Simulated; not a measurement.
# What HF and r²SCAN cost for CH7AlCaGe

CH7AlCaGe has 11 atoms, and is taken here as neutral and with spin multiplicity 1. A run at the r²SCAN-D4/def2-SVP level (123 basis functions) needed 3.9 s, on 2 threads of an Arm Neoverse V2.

Neighbour distances include: Ca–Ge 2.88 Å, Ge–C 1.84 Å, Ca–Al 2.90 Å, Ca–C 2.52 Å. Single points, run with an electronic-structure code. Hardware for each run: 2 threads of an Arm Neoverse V2.

| Method | Basis | Energy (hartree) | Wall time | Notes |
| --- | --- | --- | --- | --- |
| r²SCAN-D4 | def2-SVP (123 functions) | −3038.70938 | 3.9 s | no search from other starts |
| HF | STO-3G (52 functions) | −3002.02890 | 0.28 s |  |

No ratio is drawn from the two times, since the runs differ in settings.

The r²SCAN-D4/def2-SVP run was launched with `dft run input.yaml --threads 2 --pin off --max-ram 4350MiB --events-out events.jsonl --progress --plain --runs-dir runs`.

Times are wall-clock times, each measured once on a shared host, where other jobs can slow it. The program was a development build of December 2026, and later builds may differ in speed. Unless noted, its times include a search for a lower state from other starts. Results belong to these settings; their convergence is not shown here.
